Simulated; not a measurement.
Timings for La16O23: PBE, HSE06 and more

The system is a supercell of composition La16O23. A run at the HSE06 level (39 atoms, 1×1×1 shifted k mesh) finished in 22 s, on one NVIDIA H100 GPU and 2 threads of an AMD EPYC 7R13 (Zen 3).

Cell: 39 atoms, edges of 7.881, 7.881 and 12.375 Å, angles of 90°, 90° and 120°, 17.07 Å³ per atom. Single points with forces, computed with an electronic-structure code. Settings: no spin polarisation. Each run used one NVIDIA H100 GPU and 2 threads of an AMD EPYC 7R13 (Zen 3).

Method  Basis        k mesh         Gap (eV)  Largest force (eV/Å)  Wall time
LDA     PAW, 420 eV  1×1×1 shifted  0.62      0.357                 2.1 s
PBE     PAW, 420 eV  2×2×2 shifted  0.76      0.176                 2.3 s
r²SCAN  PAW, 500 eV  1×1×1 shifted  0.91      0.040                 2.4 s
HSE06   PAW, 420 eV  1×1×1 shifted  1.57      0.172                 22 s

No ratio to PBE is drawn for r²SCAN or HSE06, since the runs differ in settings. The gap is 0.95 eV wider with HSE06 than with LDA.

Times are wall-clock times, each measured once on a shared host, where other jobs can slow it. Other jobs may have used the GPU too. The program was a development build of December 2026, and later builds may differ in speed. Gaps lie between the cell's highest filled and lowest empty level on the k mesh. The 1×1×1 mesh is coarse, and a denser one would cost more. The results hold for the settings shown, and need not be converged.
